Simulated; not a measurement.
# Timings for GeSiH7F: PBE, CCSD(T) and more

GeSiH7F has 10 atoms, and is taken here as neutral and with spin multiplicity 1. A run at the CCSD(T)/def2-TZVPP level (219 basis functions) took 1.9 min, on 4 threads of an Intel Xeon at 2.5 GHz. Every run below took under five minutes.

Neighbour distances: Ge–Si 2.74 Å, Ge–F 2.06 Å, Ge–H 1.53 to 1.56 Å, Si–H 1.48 to 1.77 Å. The geometry comes from a search for a transition state. Single points, computed with an electronic-structure code. Each one ran with 4 threads of an Intel Xeon at 2.5 GHz.

| Method | Basis | Energy (hartree) | Correlation energy (hartree) | HOMO–LUMO gap (eV) | Wall time | Notes |
| --- | --- | --- | --- | --- | --- | --- |
| BLYP-D4 | def2-TZVPP (219 functions) | −2470.56461 | – | – | 3.0 s |  |
| PBE-D4 | def2-TZVPP (219 functions) | −2469.95612 | – | – | 3.0 s |  |
| B97M-V | def2-TZVPP (219 functions) | −2470.02186 | – | – | 11 s |  |
| r²SCAN-D4 | def2-TZVPP (219 functions) | −2470.44241 | – | – | 4.7 s |  |
| HF | STO-3G (39 functions) | −2439.27463 | – | – | 0.35 s |  |
| B3LYP-D4 | def2-TZVPP (219 functions) | −2470.60719 | – | – | 4.5 s |  |
| PBE0-D4 | def2-TZVPP (219 functions) | −2470.03733 | – | 6.21 | 5.0 s |  |
| ωB97M-V | def2-TZVPP (219 functions) | −2470.32517 | – | – | 11 s |  |
| B2PLYP | def2-TZVPP (219 functions) | −2469.96315 | – | – | 8.6 s | 15 frozen orbitals |
| MP2 | def2-QZVPP (426 functions) | −2468.81059 | −0.99673 | – | 35 s | 15 frozen orbitals |
| RPA@PBE | def2-TZVPP (219 functions) | −2468.86082 | −1.17435 | – | 7.0 s | 15 frozen orbitals |
| CCSD(T) | def2-TZVPP (219 functions) | −2468.51617 | −0.75894 | – | 1.9 min | 15 frozen orbitals |

On like hardware and at like settings, B2PLYP/def2-TZVPP took about 2.9 times as long as PBE-D4/def2-TZVPP, RPA@PBE/def2-TZVPP about 2.4 times and CCSD(T)/def2-TZVPP about 37 times. No ratio to PBE-D4/def2-TZVPP is drawn for MP2/def2-QZVPP, since the runs differ in settings.

The CCSD(T)/def2-TZVPP run was launched with `dft run in.yaml --threads 4 --pin off --events-out ev --progress --plain --max-ram 9574MiB`.

Times are wall-clock times, each measured once on a host shared with other jobs, which makes it rough. The times of the program are those of a development build of December 2026. Unless noted, its times include a search for a lower state from other starts. The results hold for the settings shown, and need not be converged.
